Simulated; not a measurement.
What HF and r²SCAN cost for CH4AlGeIn

CH4AlGeIn has 8 atoms, and is taken here as neutral and with spin multiplicity 1. A run at the r²SCAN-D4/def2-SVP level (110 basis functions) finished in 2.4 s, on 2 threads of an Arm Neoverse V1. Every run below took under ten seconds.

Neighbour distances include: In–Al 2.83 Å, Al–Ge 2.75 Å, Ge–C 1.79 Å, Al–C 1.97 Å. Single points, run with an electronic-structure code. Each run used 2 threads of an Arm Neoverse V1.

Method     Basis                     Energy (hartree)  Wall time  Notes
r²SCAN-D4  def2-SVP (110 functions)  −2549.67693       2.4 s      no search from other starts; core potential
HF         STO-3G (63 functions)     −8013.18849       0.74 s

No cost ratio is given, since the runs differ in settings.

The r²SCAN-D4/def2-SVP run was launched with:
    dft run input.yaml --threads 2 --pin off --max-ram 4350MiB --events-out events.jsonl --progress --plain --runs-dir runs

Each time is the wall time of a single run on a host shared with other jobs, which makes it rough. The program was a development build of December 2026, and later builds may differ in speed. Unless noted, its times include a search for a lower state from other starts. The results hold for the settings shown, and need not be converged.
